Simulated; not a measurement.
# The cost of calculations on WH2S2O2

WH2S2O2 has 7 atoms, and is taken here as neutral and with spin multiplicity 1. A run at the CCSD(T)/def2-SVP level (106 basis functions) needed 10 s, on 2 threads of an Intel Xeon 6975P-C (Granite Rapids).

Neighbour distances: W–S 2.14 to 2.34 Å, W–O 1.69 to 1.87 Å, S–H 1.35 Å, O–H 0.96 Å. Single points, run with an electronic-structure code. Settings: core potential. Each run used 2 threads of an Intel Xeon 6975P-C (Granite Rapids).

| Method | Basis | Energy (hartree) | Correlation energy (hartree) | Wall time | Notes |
| --- | --- | --- | --- | --- | --- |
| MP2 | def2-TZVPP (230 functions) | −1013.94148 | −1.35573 | 4.8 s | 12 frozen orbitals |
| CCSD(T) | def2-SVP (106 functions) | −1013.13003 | −1.05132 | 10 s | 12 frozen orbitals |

No cost ratio is given, since the runs differ in settings.

The CCSD(T)/def2-SVP run was launched with `dft run input.yaml --threads 2 --pin off --max-ram 5220MiB --events-out events.jsonl --progress --plain --runs-dir runs`.

Times are wall-clock times, each measured once on a host shared with other jobs, which makes it rough. The times of the program are those of a development build of December 2026. Unless noted, its times include a search for a lower state from other starts. The results hold for the settings shown, and need not be converged.
